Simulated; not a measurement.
# Timings for CHSiZn: PBE, CCSD(T) and more

CHSiZn has 4 atoms, and is taken here as neutral and with spin multiplicity 2. A run at the CCSD(T)/def2-TZVPP level (151 basis functions) finished in 84 s, on 2 threads of an Arm Neoverse V2. Every run below took under five minutes.

Neighbour distances: Zn–Si 2.72 Å, Zn–C 2.07 Å, Si–C 1.66 Å, C–H 1.08 Å. Single points, run with an electronic-structure code. Settings: def2-TZVPP (151 functions); unrestricted. Hardware for each run: 2 threads of an Arm Neoverse V2.
- PBE-D4: 3.6 s; energy −2107.05199 hartree
- r²SCAN-D4: 9.0 s; energy −2107.44545 hartree
- B3LYP-D4: 4.8 s; energy −2107.58858 hartree
- PBE0-D4: 4.7 s; energy −2107.09283 hartree
- ωB97M-V: 16 s; energy −2107.38110 hartree
- CCSD(T) (15 frozen orbitals): 84 s; energy −2105.85399 hartree, correlation energy −0.74693 hartree

No ratio to PBE-D4 is drawn for the higher levels, because of different settings or searches for a lower state.

The CCSD(T) run was launched with `dft run in.yaml --threads 2 --pin off --events-out ev --progress --plain --max-ram 4352MiB`.

Times are wall-clock times, each measured once on a host shared with other jobs, which makes it rough. The times of the program are those of a development build of December 2026. Unless noted, its times include a search for a lower state from other starts. Results belong to these settings; their convergence is not shown here.
